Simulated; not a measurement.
C3H7NS at 11 levels of theory: results, times and hardware

C3H7NS (SMILES CN(C)C=S) has 12 atoms, and is taken here as neutral and with spin multiplicity 1. A run at the CCSD(T)/def2-TZVPP level (264 basis functions) needed 48 s, on 4 threads of an Intel Xeon 6975P-C (Granite Rapids). Every run below took under a minute.

Neighbour distances: C–S 1.64 Å, C–N 1.33 to 1.44 Å, C–H 1.09 Å. Single points, run with an electronic-structure code. Each one ran with 4 threads of an Intel Xeon 6975P-C (Granite Rapids).

Method     Basis                       Energy (hartree)  Correlation energy (hartree)  HOMO–LUMO gap (eV)  Dipole (D)  Wall time  Notes
BLYP-D4    def2-TZVPP (264 functions)  −571.48554        –                             3.14                –           1.2 s
revPBE-D4  def2-TZVPP (264 functions)  −571.45424        –                             3.20                –           1.2 s
B97M-V     def2-TZVPP (264 functions)  −571.43728        –                             3.64                –           3.4 s
r²SCAN-D4  def2-TZVPP (264 functions)  −571.41710        –                             3.54                4.96        2.2 s      also forces
BHLYP-D4   def2-TZVPP (264 functions)  −571.44143        –                             7.35                –           1.8 s
HSE06-D4   def2-TZVPP (264 functions)  −571.18769        –                             4.48                –           1.9 s
PBE0-D4    def2-TZVPP (264 functions)  −571.20552        –                             5.26                –           1.7 s
PBE-QIDH   def2-TZVPP (264 functions)  −571.08505        –                             –                   –           3.5 s      9 frozen orbitals
MP2        def2-QZVPP (508 functions)  −570.69636        −0.95569                      –                   –           18 s       9 frozen orbitals
RPA@PBE    def2-TZVPP (264 functions)  −571.13761        −1.47360                      –                   –           3.1 s      9 frozen orbitals
CCSD(T)    def2-TZVPP (264 functions)  −570.70221        −0.98096                      –                   –           48 s       9 frozen orbitals

On like hardware and at like settings, PBE-QIDH/def2-TZVPP took about 2.8 times as long as BLYP-D4/def2-TZVPP, RPA@PBE/def2-TZVPP about 2.4 times and CCSD(T)/def2-TZVPP about 38 times. No ratio to BLYP-D4/def2-TZVPP is drawn for r²SCAN-D4/def2-TZVPP or MP2/def2-QZVPP, since the runs differ in settings.

The CCSD(T)/def2-TZVPP run was launched with:
    dft run in.yaml --threads 4 --pin off --events-out ev --progress --plain --max-ram 10444MiB

Each time is the wall time of a single run on a shared host, where other jobs can slow it. The times of the program are those of a development build of December 2026. Unless noted, its times include a search for a lower state from other starts. Results belong to these settings; their convergence is not shown here.
